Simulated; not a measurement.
# CH6ClFOSi2: results and run times by method

CH6ClFOSi2 has 12 atoms, and is taken here as neutral and with spin multiplicity 1. A geometry optimisation at the B3LYP-D4/STO-3G level (48 basis functions) needed 78 s, on 1 thread of an AMD EPYC 7R43 (Zen 3). Every run below took under five minutes.

Neighbour distances at the start include: Si–Cl 2.13 Å, Si–F 1.59 Å, Si–O 1.68 Å, Si–C 1.87 Å. Geometry optimisation, computed with an electronic-structure code. Settings: STO-3G (48 functions). B3LYP-D4 took 78 s on 1 thread of an AMD EPYC 7R43 (Zen 3). Result: energy −1241.43140 hartree, dipole 2.98 D.

Neighbour distances at the start include: Si–Cl 2.13 Å, Si–F 1.59 Å, Si–O 1.68 Å, Si–C 1.87 Å. Geometry optimisation, computed with an electronic-structure code. Settings: STO-3G (48 functions). PBE-D4 took 81 s on 1 thread of an Arm Neoverse V1. Result: energy −1240.66728 hartree, dipole 2.73 D.

The B3LYP-D4 run was launched with `dft run input.yaml --threads 1 --pin off --max-ram 2048MiB --backend cpu --events-out ev --progress --plain --runs-dir out`.

Times are wall-clock times, each measured once on a host shared with other jobs, which makes it rough. The program was a development build of December 2026, and later builds may differ in speed. Unless noted, its times include a search for a lower state from other starts. Results belong to these settings; their convergence is not shown here.
